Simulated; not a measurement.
# Timings for MgSiNH4OF: HF and r²SCAN

MgSiNH4OF has 9 atoms, and is taken here as neutral and with spin multiplicity 1. A run at the r²SCAN-D4/def2-SVP level (98 basis functions) took 2.1 s, on 2 threads of an Arm Neoverse V1.

Neighbour distances include: Si–F 1.63 Å, Si–O 1.50 Å, Mg–F 2.42 Å, Si–N 1.68 Å. Single points, computed with an electronic-structure code. Each run used 2 threads of an Arm Neoverse V1.

| Method | Basis | Energy (hartree) | Wall time | Notes |
| --- | --- | --- | --- | --- |
| r²SCAN-D4 | def2-SVP (98 functions) | −721.34811 | 2.1 s | no search from other starts |
| HF | STO-3G (37 functions) | −710.57169 | 0.16 s |  |

No cost ratio is given, since the runs differ in settings.

The r²SCAN-D4/def2-SVP run was launched with `dft run input.yaml --threads 2 --pin off --max-ram 4350MiB --events-out events.jsonl --progress --plain --runs-dir runs`.

Each time is the wall time of a single run on a host shared with other jobs, which makes it rough. The times of the program are those of a development build of December 2026. Unless noted, its times include a search for a lower state from other starts. The results hold for the settings shown, and need not be converged.
